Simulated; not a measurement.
# The cost of calculations on Si41H46

Si41H46 has 87 atoms, and is taken here with a charge of +1 and with spin multiplicity 2. A run at the PBE0-D4/def2-SVP level (968 basis functions) needed 39 s, on one NVIDIA H100 GPU and 11 threads of an AMD EPYC 7R13 (Zen 3). Every run below took under a minute.

Neighbour distances: Si–Si 2.34 to 2.37 Å, Si–H 1.51 Å. Single points, computed with an electronic-structure code. Settings: def2-SVP (968 functions); unrestricted; no search from other starts; density fitting. Hardware for each run: one NVIDIA H100 GPU and 11 threads of an AMD EPYC 7R13 (Zen 3).
- PBE-D4 (started from an earlier run): 17 s; energy −11887.71811 hartree
- BHLYP-D4 (started from an earlier run): 37 s; energy −11893.78330 hartree
- PBE0-D4: 39 s; energy −11888.90455 hartree

No ratio to PBE-D4 is drawn for BHLYP-D4 or PBE0-D4, because of different settings or a start from an earlier run.

The PBE0-D4 run was launched with `dft run in.yaml --threads 11 --pin off --events-out ev --progress --plain --max-ram 174080MiB --backend cuda --devices 0, --max-vram 75GiB`.

Times are wall-clock times, each measured once on a shared host, where other jobs can slow it. The times of the program are those of a development build of December 2026. The results hold for the settings shown, and need not be converged.
